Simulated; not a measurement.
# How long does PBE0 take for Nb4N4?

Nb4N4 has 8 atoms, and is taken here with a charge of −1 and with spin multiplicity 2. A run at the PBE0-D4/def2-TZVPD level (308 basis functions) needed 47 s, on 4 threads of an Arm Neoverse V2. Every run below took under a minute.

Neighbour distances: Nb–Nb 2.51 to 2.90 Å, Nb–N 1.82 to 2.20 Å, N–N 1.30 Å. Single points, computed with an electronic-structure code. Settings: def2-TZVPD (308 functions); unrestricted; no search from other starts; core potential. Hardware for each run: 4 threads of an Arm Neoverse V2.

| Method | Energy (hartree) | Wall time | Notes |
| --- | --- | --- | --- |
| PBE-D4 | −447.06934 | 18 s | started from an earlier run |
| r²SCAN-D4 | −447.17860 | 49 s | started from an earlier run |
| PBE0-D4 | −446.84526 | 47 s |  |

No ratio to PBE-D4 is drawn for r²SCAN-D4 or PBE0-D4, because of different settings or a start from an earlier run. The highest filled level lies above zero in at least one run, where the extra charge is then held only by the finite basis. ⟨S²⟩ of the unrestricted determinant reaches 1.70, against 0.75 for a pure spin state.

The PBE0-D4 run was launched with `dft run in.yaml --threads 4 --pin off --events-out ev --progress --plain --max-ram 4787MiB`.

Times are wall-clock times, each measured once on a shared host, where other jobs can slow it. The times of the program are those of a development build of December 2026. The results hold for the settings shown, and need not be converged.
